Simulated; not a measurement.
Timings for HgZnSe2: PBE, HSE06 and more

The system is a crystal of composition HgZnSe2. A run at the HSE06 level (4 atoms, 4×4×2 k mesh) needed 47 s, on 4 threads of an Arm Neoverse N1. Every run below took under a minute.

Cell: 4 atoms, space group P-4m2, edges of 4.162, 4.162 and 5.987 Å, angles of 90°, 25.92 Å³ per atom. Single points with forces and stress, computed with an electronic-structure code. Settings: no spin polarisation.

Method  Basis        k mesh  Gap (eV)  Pressure (GPa)  Largest force (eV/Å)  Wall time  Hardware                    Notes
PBE     PAW, 420 eV  4×4×4   none      2.1             0.002                 4.3 s      4 threads, Arm Neoverse N1  also fields on a grid
r²SCAN  PAW, 500 eV  6×6×4   0.36      0.0             0.000                 11 s       2 threads, Arm Neoverse V2
HSE06   PAW, 420 eV  4×4×2   0.88      0.5             0.150                 47 s       4 threads, Arm Neoverse N1

No ratio to PBE is drawn for r²SCAN or HSE06, since the runs differ in hardware or settings.

The HSE06 run was launched with:
    dft run input.yaml --threads 4 --pin off --max-ram 3686MiB --backend cpu --events-out ev --progress --plain --runs-dir out

Each time is the wall time of a single run on a shared host, where other jobs can slow it. The program was a development build of December 2026, and later builds may differ in speed. Gaps are read on the k mesh, which can miss the band edges. The results hold for the settings shown, and need not be converged.
